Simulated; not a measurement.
# The cost of calculations on CHCl2FGe

CHCl2FGe has 6 atoms, and is taken here as neutral and with spin multiplicity 1. A run at the CCSD(T)/def2-SVP level (101 basis functions) finished in 9.9 s, on 1 thread of an Intel Xeon 6975P-C (Granite Rapids). Every run below took under a minute.

Neighbour distances include: Ge–Cl 2.67 Å, Ge–F 1.75 Å, Ge–C 2.04 Å, C–Cl 1.75 to 1.84 Å. Single points, computed with an electronic-structure code. Each run used 1 thread of an Intel Xeon 6975P-C (Granite Rapids).

| Method | Basis | Energy (hartree) | Correlation energy (hartree) | HOMO–LUMO gap (eV) | Dipole (D) | Wall time | Notes |
| --- | --- | --- | --- | --- | --- | --- | --- |
| PBE0 | def2-TZVPD (232 functions) | −3135.35891 | – | 5.05 | 2.74 | 11 s | also forces |
| MP2 | def2-TZVPP (208 functions) | −3133.37347 | −1.02707 | – | – | 6.9 s | 21 frozen orbitals |
| CCSD(T) | def2-SVP (101 functions) | −3132.43840 | −0.85164 | – | – | 9.9 s | 21 frozen orbitals |

No ratio to PBE0/def2-TZVPD is drawn for MP2/def2-TZVPP or CCSD(T)/def2-SVP, since the runs differ in settings.

Another geometry was used too. Neighbour distances include: Ge–Cl 2.48 Å, Ge–F 1.80 Å, Ge–C 2.11 Å, C–Cl 1.75 to 1.81 Å. Single point, run with an electronic-structure code. Settings: def2-SVP (101 functions); no search from other starts. r²SCAN-D4 took 1.8 s on 1 thread of an Intel Xeon 6975P-C (Granite Rapids). Result: energy −3135.17764 hartree, HOMO–LUMO gap 4.05 eV.

The CCSD(T)/def2-SVP run was launched with `dft run input.yaml --threads 1 --pin off --max-ram 2610MiB --events-out events.jsonl --progress --plain --runs-dir runs`.

Each time is the wall time of a single run on a shared host, where other jobs can slow it. The times of the program are those of a development build of December 2026. Unless noted, its times include a search for a lower state from other starts. Results belong to these settings; their convergence is not shown here.
